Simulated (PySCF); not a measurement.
Timings for GdB3H12: TPSS, B3LYP and more

GdB3H12 has 16 atoms, and is taken here as neutral and with spin multiplicity 1. A run at the B3LYP level (135 basis functions) took 6.7 s in PySCF, on 4 threads of an Arm Neoverse V1, building on an earlier run. Every run below took under a minute.

Neighbour distances: Gd–B 2.48 Å, Gd–H 2.29 to 2.32 Å, B–H 1.20 to 1.26 Å. Single points with forces, computed with PySCF 2.14.0. Settings: Gd lcecp-1-SVP with ECP53, B def2-SVP, H def2-SVP (135 functions); density fitting; 7 f electrons in the core, outside the multiplicity; started from an earlier run. Each one ran with 4 threads of an Arm Neoverse V1.

Method     Energy (hartree)  HOMO–LUMO gap (eV)  Wall time
TPSS       −117.72444        5.07                12 s
HF         −116.46323        12.75               2.8 s
B3LYP      −117.69057        6.21                6.7 s
CAM-B3LYP  −117.54315        8.96                8.5 s

No ratio to TPSS is drawn for B3LYP or CAM-B3LYP, because of a start from an earlier run.

The B3LYP run was launched with:
    OMP_NUM_THREADS=4 python run.py

Times are wall-clock times, each measured once on a host shared with other jobs, which makes it rough. Results belong to these settings; their convergence is not shown here.
